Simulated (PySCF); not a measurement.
# C4H16Si3: results and run times by method

C4H16Si3 (SMILES CC[Si]([SiH3])([SiH3])CC) has 23 atoms, and is taken here as neutral and with spin multiplicity 1. An NMR calculation at the PBE0/pcSseg-1 level (220 basis functions) needed 40 s in PySCF, on 2 threads of an AMD EPYC 7B13 (Zen 3). Every run below took under a minute.

Neighbour distances include: Si–Si 2.35 Å, Si–C 1.90 Å, C–C 1.53 Å, Si–H 1.50 Å. NMR calculations, run with PySCF 2.14.0 (with in-house routines). Settings: pcSseg-1 (220 functions); density fitting. Hardware for each run: 2 threads of an AMD EPYC 7B13 (Zen 3).

| Method | Mean C shielding (ppm) | Mean H shielding (ppm) | HOMO–LUMO gap (eV) | Wall time | Notes |
| --- | --- | --- | --- | --- | --- |
| KT2 | 171.6 | 29.21 | 5.58 | 36 s |  |
| PBE0 | 175.0 | 29.37 | 7.46 | 40 s | also field gradients and fields on a grid |

No ratio is drawn from the two times, since the runs differ in settings.

Times are wall-clock times, each measured once on a host shared with other jobs, which makes it rough. Results belong to these settings; their convergence is not shown here.
